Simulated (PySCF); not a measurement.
C2H9N3: results and run times by method

C2H9N3 (SMILES N.N.[C-]#[N+]C) has 14 atoms, and is taken here as neutral and with spin multiplicity 1. An NMR calculation at the PBE0/pcSseg-1 level (130 basis functions) took 11 s in PySCF, on 1 thread of an Arm Neoverse V2. Every run below took under a minute.

Neighbour distances: C–N 1.17 to 1.41 Å, N–H 1.02 to 1.03 Å, C–H 1.10 Å. No bond of normal length joins C2H3N, NH3 and NH3, which come within 2.15 Å. TDDFT calculation with polarisability, computed with PySCF 2.14.0 (with in-house routines). Settings: def2-SVPD (172 functions); density fitting. CAM-B3LYP (6 singlets and 2 triplets) took 20 s on 1 thread of an Arm Neoverse V2. Result: lowest singlet excitation 6.84 eV, HOMO–LUMO gap 10.12 eV.

The geometry is the same as above. NMR calculation with field gradients, run with PySCF 2.14.0 (with in-house routines). Settings: pcSseg-1 (130 functions); density fitting. PBE0 took 11 s on 1 thread of an Arm Neoverse V2. Result: mean C shielding 83.8 ppm, mean H shielding 29.41 ppm, HOMO–LUMO gap 7.91 eV.

Each time is the wall time of a single run on a shared host, where other jobs can slow it. The results hold for the settings shown, and need not be converged.
